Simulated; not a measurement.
# Timings for W23InS48: PBE, HSE06 and more

The system is a supercell of composition W23InS48. A run at the HSE06 level (72 atoms, 1×1×1 shifted k mesh) took 2.4 min, on one NVIDIA H100 GPU and 4 threads of an AMD EPYC 7R13 (Zen 3), building on an earlier run. Every run below took under five minutes.

Cell: 72 atoms, edges of 10.833, 10.833 and 12.165 Å, angles of 90°, 90° and 120°, 17.17 Å³ per atom. Single points with forces, run with an electronic-structure code. Settings: spin-polarised; total moment held. Each one ran with one NVIDIA H100 GPU and 4 threads of an AMD EPYC 7R13 (Zen 3).
- PBE (plane waves to 420 eV with PAW (an earlier set); 2×2×2 shifted mesh; started from an earlier run; also populations, field gradients and analysis of states): 37 s; gap 0.06 eV, largest force 0.198 eV/Å, net moment 1.00 μB
- r²SCAN (plane waves to 500 eV with PAW (an earlier set); 2×2×2 shifted mesh): 35 s; gap 0.29 eV, largest force 0.356 eV/Å, net moment 1.00 μB
- HSE06 (plane waves to 420 eV with PAW (an earlier set); 1×1×1 shifted mesh; started from an earlier run; also populations, field gradients and analysis of states): 2.4 min; largest force 0.547 eV/Å

No ratio to PBE is drawn for r²SCAN or HSE06, since the runs differ in settings. At one k point in this cell, the results of HSE06 may be off.

Times are wall-clock times, each measured once on a shared host, where other jobs can slow it. Other jobs may have used the GPU too. The program was a development build of December 2026, and later builds may differ in speed. With spin, its times can include a search for a lower state. Gaps lie between the cell's highest filled and lowest empty level on the k mesh. Some runs may not have reached the lowest state. Results belong to these settings; their convergence is not shown here.
